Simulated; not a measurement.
# C2HClF2Zr: results and run times by method

C2HClF2Zr (SMILES C#[C][Zr]([F])([F])[Cl]) has 7 atoms, and is taken here as neutral and with spin multiplicity 1. A run at the CCSD(T)/def2-TZVPP level (236 basis functions) took 2.4 min, on 4 threads of an Intel Xeon at 2.8 GHz.

Neighbour distances include: Zr–Cl 2.33 Å, Zr–F 1.88 Å, Zr–C 2.17 Å, C–C 1.21 Å. Single points, computed with an electronic-structure code. Settings: core potential. Each run used 4 threads of an Intel Xeon at 2.8 GHz.

| Method | Basis | Energy (hartree) | Correlation energy (hartree) | HOMO–LUMO gap (eV) | Dipole (D) | Wall time | Notes |
| --- | --- | --- | --- | --- | --- | --- | --- |
| LDA | def2-TZVPP (236 functions) | −780.52085 | – | 4.26 | – | 1.2 s |  |
| revPBE-D4 | def2-TZVPP (236 functions) | −783.97645 | – | 4.32 | – | 1.8 s |  |
| B97M-V | def2-TZVPP (236 functions) | −783.92050 | – | 4.71 | – | 8.0 s |  |
| r²SCAN-D4 | def2-TZVPP (236 functions) | −783.96577 | – | 4.70 | 1.62 | 4.0 s | also forces |
| CAM-B3LYP-D4 | def2-TZVPP (236 functions) | −783.98747 | – | 8.68 | – | 3.3 s |  |
| HSE06-D4 | def2-TZVPP (236 functions) | −783.62284 | – | 5.51 | – | 3.0 s |  |
| PBE0-D4 | def2-TZVPP (236 functions) | −783.64402 | – | 6.29 | – | 2.8 s |  |
| B2PLYP | def2-TZVPP (236 functions) | −783.71650 | – | – | – | 4.8 s | 9 frozen orbitals |
| MP2 | def2-QZVPP (409 functions) | −783.06939 | −1.46513 | – | – | 13 s | 9 frozen orbitals |
| RPA@PBE | def2-TZVPP (236 functions) | −783.50477 | −2.02301 | – | – | 4.7 s | 9 frozen orbitals |
| CCSD(T) | def2-TZVPP (236 functions) | −782.97382 | −1.39886 | – | – | 2.4 min | 9 frozen orbitals |

On like hardware and at like settings, B2PLYP/def2-TZVPP took about 3.8 times as long as LDA/def2-TZVPP, RPA@PBE/def2-TZVPP about 3.8 times and CCSD(T)/def2-TZVPP about 120 times. No ratio to LDA/def2-TZVPP is drawn for r²SCAN-D4/def2-TZVPP or MP2/def2-QZVPP, since the runs differ in settings.

The CCSD(T)/def2-TZVPP run was launched with `dft run in.yaml --threads 4 --pin off --events-out ev --progress --plain --max-ram 10444MiB`.

Each time is the wall time of a single run on a shared host, where other jobs can slow it. The times of the program are those of a development build of December 2026. Unless noted, its times include a search for a lower state from other starts. Results belong to these settings; their convergence is not shown here.
